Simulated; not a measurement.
# The cost of calculations on GaAsH

GaAsH has 3 atoms, and is taken here with a charge of +1 and with spin multiplicity 5, which need not be its ground state. A run at the CCSDTQ/cc-pVDZ level (59 basis functions) needed 21 s, on one NVIDIA H100 GPU and 2 threads of an AMD EPYC 7R13 (Zen 3). Every run below took under a minute.

Neighbour distances: Ga–As 2.51 Å, Ga–H 1.62 Å. Single points, run with an electronic-structure code. Settings: unrestricted.

| Method | Basis | Energy (hartree) | Correlation energy (hartree) | Wall time | Hardware | Notes |
| --- | --- | --- | --- | --- | --- | --- |
| PBE | cc-pVTZ (100 functions) | −4160.37258 | – | 2.2 s | 1 thread, AMD EPYC 7R13 (Zen 3) |  |
| r²SCAN | cc-pVTZ (100 functions) | −4160.98072 | – | 6.0 s | 1 thread, AMD EPYC 7R13 (Zen 3) |  |
| HF | cc-pVTZ (100 functions) | −4157.79387 | – | 2.4 s | 1 thread, AMD EPYC 7R13 (Zen 3) |  |
| B3LYP | cc-pVTZ (100 functions) | −4161.09306 | – | 4.0 s | 1 thread, AMD EPYC 7R13 (Zen 3) |  |
| HSE06 | cc-pVTZ (100 functions) | −4160.48142 | – | 4.3 s | 1 thread, AMD EPYC 7R13 (Zen 3) |  |
| ωB97M-V | cc-pVTZ (100 functions) | −4160.77171 | – | 13 s | 1 thread, AMD EPYC 7R13 (Zen 3) |  |
| B2PLYP | cc-pVTZ (100 functions) | −4160.17777 | – | 4.6 s | 1 thread, AMD EPYC 7R13 (Zen 3) | 28 frozen orbitals |
| RPA@PBE | cc-pVTZ (100 functions) | −4158.01468 | −0.26271 | 3.1 s | 1 thread, AMD EPYC 7R13 (Zen 3) | 28 frozen orbitals |
| CCSD(T) | cc-pVTZ (100 functions) | −4157.93759 | −0.14372 | 6.5 s | 1 thread, AMD EPYC 7R13 (Zen 3) | 28 frozen orbitals |
| CCSDT(Q) | cc-pVTZ (100 functions) | −4157.93888 | −0.14501 | 4.6 s | 1 × NVIDIA H100 + 2 threads, AMD EPYC 7R13 (Zen 3) | 28 frozen orbitals |
| CCSDTQ | cc-pVDZ (59 functions) | −4157.77111 | −0.12092 | 21 s | 1 × NVIDIA H100 + 2 threads, AMD EPYC 7R13 (Zen 3) | 28 frozen orbitals |

No ratio to PBE/cc-pVTZ is drawn for the higher levels, because of different hardware or settings or searches for a lower state. CCSDT(Q)/cc-pVTZ lies 1.29 millihartree below CCSD(T)/cc-pVTZ.

The CCSDTQ/cc-pVDZ run was launched with `dft run in.yaml --threads 2 --pin off --events-out ev --progress --plain --max-ram 24576MiB --backend cuda --devices 0, --max-vram 18GiB`.

Times are wall-clock times, each measured once on a shared host, where other jobs can slow it. Other jobs may have used the GPU too. The program was a development build of December 2026, and later builds may differ in speed. Unless noted, its times include a search for a lower state from other starts. Results belong to these settings; their convergence is not shown here.
